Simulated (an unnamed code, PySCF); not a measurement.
C7H14 at 13 levels of theory: results, times and hardware

C7H14 (SMILES C1CCCCCC1) has 21 atoms, and is taken here as neutral and with spin multiplicity 1. A run at the CCSD(T)/def2-TZVPP level (413 basis functions) needed 14 s in the unnamed code, on one NVIDIA H100 GPU and 2 threads of an AMD EPYC 7R13 (Zen 3).

Neighbour distances: C–C 1.52 to 1.53 Å, C–H 1.09 to 1.10 Å. Single points, computed with the unnamed code. Hardware for each run: one NVIDIA H100 GPU and 2 threads of an AMD EPYC 7R13 (Zen 3).

Method      Basis                       Energy (hartree)  Correlation energy (hartree)  HOMO–LUMO gap (eV)  Dipole (D)  Wall time  Notes
BLYP-D4     def2-TZVPP (413 functions)  −275.14120        –                             7.36                –           2.5 s
revPBE-D4   def2-TZVPP (413 functions)  −275.24486        –                             7.47                –           2.2 s
B97M-V      def2-TZVPP (413 functions)  −275.29217        –                             7.97                –           3.8 s
r²SCAN-D4   def2-TZVPP (413 functions)  −275.10844        –                             8.39                0.01        3.6 s      also forces
HSE06-D4    def2-TZVPP (413 functions)  −274.93577        –                             8.80                –           4.9 s
PBE0-D4     def2-TZVPP (413 functions)  −274.95482        –                             9.57                –           2.4 s
r²SCAN0-D4  def2-TZVPP (413 functions)  −275.09275        –                             10.21               –           3.3 s
PBE-QIDH    def2-TZVPP (413 functions)  −274.90720        –                             –                   –           4.9 s      7 frozen orbitals
MP2         def2-QZVPP (819 functions)  −274.63286        −1.29262                      –                   –           15 s       7 frozen orbitals
RPA@PBE     def2-TZVPP (413 functions)  −275.30379        −2.04027                      –                   –           4.5 s      7 frozen orbitals
CCSD(T)     def2-TZVPP (413 functions)  −274.66913        −1.34147                      –                   –           14 s       7 frozen orbitals

No ratio to BLYP-D4/def2-TZVPP is drawn for the higher levels, because of different settings or a GPU on a shared host.

Another geometry was used too. Neighbour distances: C–C 1.53 Å, C–H 1.09 Å. NMR calculations, run with PySCF 2.14.0 (with in-house routines). Settings: density fitting. Each one ran with 1 thread of an Arm Neoverse V2.

Method  Basis                     Mean C shielding (ppm)  Mean H shielding (ppm)  HOMO–LUMO gap (eV)  Notes
KT2     pcSseg-1 (189 functions)  152.5                   29.93                   7.72                continuum solvent, chloroform; also field gradients
PBE0    def2-SVP (168 functions)  166.9                   30.34                   10.12

The CCSD(T)/def2-TZVPP run was launched with:
    dft run in.yaml --threads 2 --pin off --events-out ev --progress --plain --max-ram 32768MiB --backend cuda --devices 0, --max-vram 18GiB

Each time is the wall time of a single run on a host shared with other jobs, which makes it rough. Other jobs may have used the GPU too. The unnamed code was a development build of December 2026, and later builds may differ in speed. Unless noted, its times include a search for a lower state from other starts. The results hold for the settings shown, and need not be converged.
